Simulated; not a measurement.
# Timings for BTeOF: r²SCAN, CCSD(T) and more

BTeOF (SMILES FB1O[Te]1) has 4 atoms, and is taken here as neutral and with spin multiplicity 1. A run at the CCSD(T)/def2-TZVPP level (143 basis functions) needed 62 s, on 1 thread of an Intel Xeon at 2.5 GHz (Skylake/Cascade Lake).

Neighbour distances: Te–O 2.20 Å, B–Te 2.15 Å, B–F 1.30 Å, B–O 1.30 Å. Single points, run with an electronic-structure code. Settings: core potential. Each one ran with 1 thread of an Intel Xeon at 2.5 GHz (Skylake/Cascade Lake).
- PBE0 (def2-TZVPD, 176 functions; also forces): 14 s; energy −467.89922 hartree, HOMO–LUMO gap 3.07 eV, dipole 1.60 D
- CCSD(T) (def2-TZVPP, 143 functions; 7 frozen orbitals): 62 s; energy −467.17620 hartree, correlation energy −1.04097 hartree

No ratio is drawn from the two times, since the runs differ in settings.

Another geometry was used too. Neighbour distances: Te–O 2.23 Å, B–Te 2.21 Å, B–F 1.29 Å, B–O 1.25 Å. Single point, computed with an electronic-structure code. Settings: def2-SVP (68 functions); no search from other starts; core potential. r²SCAN-D4 took 2.5 s on 1 thread of an Intel Xeon at 2.5 GHz (Skylake/Cascade Lake). Result: energy −467.85136 hartree.

The CCSD(T)/def2-TZVPP run was launched with `dft run input.yaml --threads 1 --pin off --max-ram 2610MiB --events-out events.jsonl --progress --plain --runs-dir runs`.

Each time is the wall time of a single run on a host shared with other jobs, which makes it rough. The times of the program are those of a development build of December 2026. Unless noted, its times include a search for a lower state from other starts. The results hold for the settings shown, and need not be converged.
